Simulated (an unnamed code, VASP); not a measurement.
# The cost of calculations on PtSnTe

The system is a crystal of composition PtSnTe. A relaxation of cell and atoms at the r²SCAN+rVV10 level (6 atoms, 6×6×4 k mesh) took 46 min in VASP, with 1 MPI rank on an Intel Xeon.

Starting cell: 6 atoms, space group P6_3/mmc, edges of 4.519, 4.519 and 8.143 Å, angles of 90°, 90° and 120°, 24.00 Å³ per atom. Relaxation of cell and atoms, run with VASP 6.6.1. Settings: plane waves to 550 eV with PAW (Pt, Sn_d, Te); a 6×6×4 k mesh; no spin polarisation. r²SCAN+rVV10 took 46 min with 1 MPI rank on an Intel Xeon. Result: relaxed volume 24.43 Å³/atom, no gap.

The time of r²SCAN+rVV10 includes a first relaxation with PBE, which took 10 min.

Starting cell: 6 atoms, space group P1, edges of 4.553, 4.463 and 8.184 Å, angles of 89.8°, 89.4° and 120.3°, 23.94 Å³ per atom. Relaxation of cell and atoms, run with the unnamed code. Settings: plane waves to 420 eV with PAW; a 6×6×2 k mesh; no spin polarisation; PBEsol. Result: relaxed volume 24.37 Å³/atom, no gap.

Each step of the r²SCAN+rVV10 run was launched with `mpirun -np 1 vasp_std > vasp.out`.

Each time is the wall time of a single run on a host shared with other jobs, which makes it rough. Results belong to these settings; their convergence is not shown here.
